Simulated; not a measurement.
The cost of calculations on CH6AlS

CH6AlS has 9 atoms, and is taken here with a charge of +1 and with spin multiplicity 1. A run at the CCSD(T)/def2-TZVPP level (199 basis functions) took 35 s, on 2 threads of an Arm Neoverse V2. Every run below took under ten minutes.

Neighbour distances include: C–S 1.78 Å, Al–C 2.03 Å, S–H 1.35 to 1.36 Å, Al–H 1.56 to 1.57 Å. Single points, computed with an electronic-structure code. Settings: def2-TZVPP (199 functions). Hardware for each run: 2 threads of an Arm Neoverse V2.

Method     Energy (hartree)  Correlation energy (hartree)  HOMO–LUMO gap (eV)  Wall time  Notes
PBE-D4     −681.69650        –                             –                   2.1 s
r²SCAN-D4  −681.98338        –                             –                   4.0 s
B3LYP-D4   −682.12185        –                             –                   2.6 s
PBE0-D4    −681.76272        –                             6.95                2.8 s
ωB97M-V    −681.98916        –                             –                   8.5 s
CCSD(T)    −681.06419        −0.49927                      –                   35 s       11 frozen orbitals

On like hardware and at like settings, r²SCAN-D4 took about 1.9 times as long as PBE-D4, ωB97M-V about 4.1 times and CCSD(T) about 17 times.

Neighbour distances at the start include: C–S 1.81 Å, Al–C 2.05 Å, S–H 1.37 to 1.38 Å, Al–H 1.58 to 1.59 Å. Geometry optimisations, run with an electronic-structure code. Each one ran with 1 thread of an Intel Xeon at 2.5 GHz (Skylake/Cascade Lake).

Method   Basis                    Energy (hartree)  Correlation energy (hartree)  Wall time
PBE0-D4  def2-SVP (80 functions)  −681.48976        –                             65 s
MP2      def2-TZVP                −680.97485        −0.41165                      5.6 min

No ratio is drawn from the two times, since the runs differ in settings. A busy host probably lengthened the runs of PBE0-D4/def2-SVP and MP2/def2-TZVP.

The CCSD(T)/def2-TZVPP run was launched with:
    dft run in.yaml --threads 2 --pin off --events-out ev --progress --plain --max-ram 4352MiB

Each time is the wall time of a single run on a host shared with other jobs, which makes it rough. The program was a development build of December 2026, and later builds may differ in speed. Unless noted, its times include a search for a lower state from other starts. The results hold for the settings shown, and need not be converged.
